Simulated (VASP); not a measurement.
# Timings for SiCN2: r²SCAN and r²SCAN0

The system is a crystal of composition SiCN2. A run at the r²SCAN0 level (4 atoms, 6×6×6 k mesh) took 20 min in VASP, with 4 MPI ranks on an AMD EPYC 7R13 (Zen 3).

Cell: 4 atoms, space group R-3m, edges of 3.458, 3.458 and 4.633 Å, angles of 68.1°, 111.9° and 120°, 10.83 Å³ per atom. Single points with forces, stress and fields on a grid, computed with VASP 6.6.1. Settings: no spin polarisation.
- r²SCAN (plane waves to 660 eV with PAW (C, N, Si); 9×9×9 mesh): 2.7 min with 1 MPI rank on an Intel Xeon 6975P-C (Granite Rapids); no gap, pressure −20.1 GPa, largest force 7.539 eV/Å
- r²SCAN0 (plane waves to 580 eV with PAW (C, N, Si); 6×6×6 mesh): 20 min with 4 MPI ranks on an AMD EPYC 7R13 (Zen 3); no gap, pressure −26.4 GPa, largest force 8.433 eV/Å

No cost ratio is given, since the runs differ in hardware and settings. The forces show that the atoms are well away from equilibrium. The times of r²SCAN and r²SCAN0 include a first step with PBE, which took 39 s and 6.2 s.

Each step of the r²SCAN0 run was launched with `mpirun -np 4 vasp_std > vasp.out`.

Times are wall-clock times, each measured once on a host shared with other jobs, which makes it rough. Results belong to these settings; their convergence is not shown here.
